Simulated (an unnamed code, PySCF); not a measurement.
# Timings for BPH5: PBE, full CI and more

BPH5 has 7 atoms, and is taken here as neutral and with spin multiplicity 2. A run at the full CI/STO-3G level (19 basis functions) needed 26 s in the unnamed code, on 1 thread of an Arm Neoverse V2.

Neighbour distances: B–P 1.99 Å, P–H 1.38 to 1.39 Å, B–H 1.21 Å. Single points, run with the unnamed code. Settings: STO-3G (19 functions); unrestricted. Each one ran with 1 thread of an Arm Neoverse V2.

| Method | Energy (hartree) | Correlation energy (hartree) | Wall time | Notes |
| --- | --- | --- | --- | --- |
| PBE | −364.71424 | – | 1.9 s |  |
| revPBE | −364.87182 | – | 1.9 s |  |
| r²SCAN | −364.90212 | – | 5.1 s |  |
| HF | −364.10859 | – | 0.10 s |  |
| HSE06 | −364.76687 | – | 2.5 s |  |
| PBE0 | −364.77648 | – | 1.8 s |  |
| ωB97M-V | −364.94158 | – | 27 s |  |
| B2PLYP | −364.71921 | – | 2.2 s | 6 frozen orbitals |
| MP2 | −364.18354 | −0.07495 | 0.10 s | 6 frozen orbitals |
| RPA@PBE | −364.28122 | −0.19376 | 2.6 s | 6 frozen orbitals |
| CCSD(T) | −364.21803 | −0.10944 | 0.20 s | 6 frozen orbitals |
| CCSDT | −364.21834 | −0.10975 | 0.62 s | 6 frozen orbitals |
| CCSDT(Q) | −364.21835 | −0.10975 | 0.86 s | 6 frozen orbitals |
| CCSDTQ | −364.21835 | −0.10975 | 30 s | 6 frozen orbitals |
| full CI | −364.21835 | – | 26 s | 6 frozen orbitals |

No ratio to PBE is drawn for the higher levels, because of different settings or searches for a lower state. CCSDTQ lies 0.32 millihartree below CCSD(T).

The geometry is the same as above. Single points, run with PySCF 2.14.0. Settings: STO-3G (19 functions); unrestricted. Each run used 1 thread of an Arm Neoverse V2.

| Method | Energy (hartree) | Correlation energy (hartree) | Dipole (D) | Notes |
| --- | --- | --- | --- | --- |
| PBE | −364.71424 | – | 4.26 |  |
| r²SCAN | −364.90213 | – | 4.42 |  |
| B3LYP | −364.95544 | – | 4.45 |  |
| B2PLYP | −364.71921 | – | – | 6 frozen orbitals |
| MP2 | −364.18354 | −0.07495 | – | 6 frozen orbitals |
| CISD | −364.21151 | −0.10292 | – | 6 frozen orbitals |
| CCSD(T) | −364.21803 | −0.10944 | – | 6 frozen orbitals |
| CCSDT | −364.21834 | −0.10975 | – | 6 frozen orbitals |

CCSDT lies 0.31 millihartree below CCSD(T).

The full CI run was launched with `dft run run.yaml --threads 1 --pin off --max-ram 2610MiB --events-out events.jsonl --progress --plain --runs-dir runs`.

Each time is the wall time of a single run on a shared host, where other jobs can slow it. The times of the unnamed code are those of a development build of December 2026. Unless noted, its times include a search for a lower state from other starts. Results belong to these settings; their convergence is not shown here.
